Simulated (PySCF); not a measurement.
# How long does PBE0 take for C4H10P2SSe?

C4H10P2SSe (SMILES PP1(=[Se])CCSCC1) has 18 atoms, and is taken here as neutral and with spin multiplicity 1. An NMR calculation at the PBE0/pcSseg-1 level (231 basis functions) finished in 70 s in PySCF, on 1 thread of an Intel Xeon Platinum 8488C (Sapphire Rapids).

Neighbour distances include: P–Se 2.10 Å, P–P 2.23 Å, C–S 1.82 Å, C–P 1.84 to 1.85 Å. NMR calculations, computed with PySCF 2.14.0 (with in-house routines). Settings: pcSseg-1 (231 functions); density fitting. Each one ran with 1 thread of an Intel Xeon Platinum 8488C (Sapphire Rapids).

| Method | Mean C shielding (ppm) | Mean H shielding (ppm) | HOMO–LUMO gap (eV) | Wall time | Notes |
| --- | --- | --- | --- | --- | --- |
| PBE0 | 153.3 | 28.52 | 5.70 | 70 s | continuum solvent, water |
| ωB97X-D | 153.4 | 28.92 | 8.66 | 92 s |  |

No cost ratio is given, since the runs differ in settings.

Times are wall-clock times, each measured once on a shared host, where other jobs can slow it. Results belong to these settings; their convergence is not shown here.
